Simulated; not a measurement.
# The cost of calculations on CH6OSiZn

CH6OSiZn (SMILES [SiH3]C[O][ZnH]) has 10 atoms, and is taken here as neutral and with spin multiplicity 1. A run at the CCSD(T)/def2-TZVPP level (252 basis functions) finished in 2.9 min, on 4 threads of an Arm Neoverse V1.

Neighbour distances include: Zn–O 1.79 Å, Si–C 1.89 Å, C–O 1.40 Å, Zn–H 1.51 Å. Single points, run with an electronic-structure code. Hardware for each run: 4 threads of an Arm Neoverse V1.

| Method | Basis | Energy (hartree) | Correlation energy (hartree) | HOMO–LUMO gap (eV) | Dipole (D) | Wall time | Notes |
| --- | --- | --- | --- | --- | --- | --- | --- |
| PBE-D4 | def2-TZVPP (252 functions) | −2185.31333 | – | 4.55 | 0.63 | 2.7 s | also forces |
| r²SCAN-D4 | def2-TZVPP (252 functions) | −2185.76389 | – | 5.11 | 0.66 | 5.5 s | also forces |
| PBE0-D4 | def2-TZVPP (252 functions) | −2185.36506 | – | 6.63 | – | 3.6 s |  |
| ωB97M-V | def2-TZVPP (252 functions) | −2185.69107 | – | 10.31 | 0.74 | 13 s | also forces |
| ωB97X-V | def2-TZVPP (252 functions) | −2185.61471 | – | 10.75 | – | 8.5 s |  |
| B2PLYP | def2-TZVPP (252 functions) | −2185.37454 | – | – | – | 6.0 s | 16 frozen orbitals |
| MP2 | def2-QZVPP (464 functions) | −2184.18310 | −1.13321 | – | – | 23 s | 16 frozen orbitals |
| CCSD(T) | def2-TZVPP (252 functions) | −2184.07599 | −1.08306 | – | – | 2.9 min | 16 frozen orbitals |

With matching settings and hardware, r²SCAN-D4/def2-TZVPP took about 2.0 times as long as PBE-D4/def2-TZVPP, and ωB97M-V/def2-TZVPP about 4.6 times. No ratio to PBE-D4/def2-TZVPP is drawn for the other higher levels, since the runs differ in settings.

The CCSD(T)/def2-TZVPP run was launched with `dft run in.yaml --threads 4 --pin off --events-out ev --progress --plain --max-ram 10444MiB`.

Times are wall-clock times, each measured once on a host shared with other jobs, which makes it rough. The program was a development build of December 2026, and later builds may differ in speed. Unless noted, its times include a search for a lower state from other starts. The results hold for the settings shown, and need not be converged.
